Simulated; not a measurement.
# TaV2: results and run times by method

The system is a crystal of composition TaV2. A relaxation of cell and atoms at the r²SCAN level (12 atoms, 6×6×4 k mesh) took 5.5 min, on 4 threads of an Intel Xeon at 2.7 GHz. Every run below took under ten minutes.

Starting cell: 12 atoms, space group P6_3/mmc, edges of 5.183, 5.183 and 8.423 Å, angles of 90°, 90° and 120°, 16.33 Å³ per atom. Relaxations of cell and atoms, computed with an electronic-structure code. Settings: a 6×6×4 k mesh. Each run used 4 threads of an Intel Xeon at 2.7 GHz.
- PBE (plane waves to 420 eV with PAW; no spin polarisation): 57 s; relaxed volume 15.13 Å³/atom, no gap
- PBEsol (plane waves to 420 eV with PAW; no spin polarisation): 47 s; relaxed volume 14.61 Å³/atom, no gap
- r²SCAN (plane waves to 500 eV with PAW; spin-polarised; also populations): 5.5 min; relaxed volume 14.91 Å³/atom, no gap

No ratio to PBE is drawn for r²SCAN, since the runs differ in settings.

The r²SCAN run was launched with `dft run input.yaml --threads 4 --pin off --max-ram 10240MiB --backend cpu --events-out ev --progress --plain --runs-dir out`.

Times are wall-clock times, each measured once on a shared host, where other jobs can slow it. The times of the program are those of a development build of December 2026. With spin, its times can include a search for a lower state. Some runs may not have reached the lowest state. The results hold for the settings shown, and need not be converged.
